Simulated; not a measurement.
# CH6CuNO3S: results and run times by method

CH6CuNO3S has 13 atoms, and is taken here as neutral and with spin multiplicity 1. A run at the PBE0-D4/def2-TZVP level (273 basis functions) finished in 5.5 s, on 4 threads of an Arm Neoverse V2. Every run below took under ten seconds.

Neighbour distances include: Cu–O 2.01 to 2.10 Å, Cu–N 1.88 Å, C–S 1.60 Å, C–N 1.21 Å. Single points, computed with an electronic-structure code. Settings: def2-TZVP (273 functions); no search from other starts. Each one ran with 4 threads of an Arm Neoverse V2.

| Method | Energy (hartree) | HOMO–LUMO gap (eV) | Wall time | Notes |
| --- | --- | --- | --- | --- |
| PBE-D4 | −2360.30980 | 1.74 | 3.1 s | started from an earlier run |
| PBE0-D4 | −2360.32871 | 4.03 | 5.5 s |  |
| r²SCAN0-D4 | −2360.75187 | 4.52 | 9.0 s | started from an earlier run |

No ratio to PBE-D4 is drawn for PBE0-D4 or r²SCAN0-D4, because of different settings or a start from an earlier run.

The PBE0-D4 run was launched with `dft run in.yaml --threads 4 --pin off --events-out ev --progress --plain --max-ram 4787MiB`.

Each time is the wall time of a single run on a shared host, where other jobs can slow it. The program was a development build of December 2026, and later builds may differ in speed. The results hold for the settings shown, and need not be converged.
